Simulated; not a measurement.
# The cost of calculations on Be2BSb2F

The system is a crystal of composition Be2BSb2F. A run at the r²SCAN level (6 atoms, 6×6×8 k mesh) finished in 2.0 min, on 1 thread of an Arm Neoverse N1.

Cell: 6 atoms, space group Cm, edges of 5.187, 5.187 and 5.284 Å, angles of 117.6°, 117.6° and 69.6°, 18.34 Å³ per atom. Single points with forces and stress, run with an electronic-structure code. Settings: a 6×6×8 k mesh; no spin polarisation. Hardware for each run: 1 thread of an Arm Neoverse N1.

| Method | Basis | Gap (eV) | Pressure (GPa) | Largest force (eV/Å) | Wall time | Notes |
| --- | --- | --- | --- | --- | --- | --- |
| PBE | PAW, 420 eV | none | 0.0 | 0.001 | 6.0 min | also bands on a path, DOS, Bader charges, populations and fields on a grid |
| r²SCAN | PAW, 500 eV | none | −1.0 | 0.227 | 2.0 min |  |

No cost ratio is given, since the runs differ in settings.

The r²SCAN run was launched with `dft run input.yaml --threads 1 --pin off --max-ram 2560MiB --backend cpu --events-out ev --progress --plain --runs-dir out`.

Each time is the wall time of a single run on a shared host, where other jobs can slow it. The program was a development build of December 2026, and later builds may differ in speed. The results hold for the settings shown, and need not be converged.
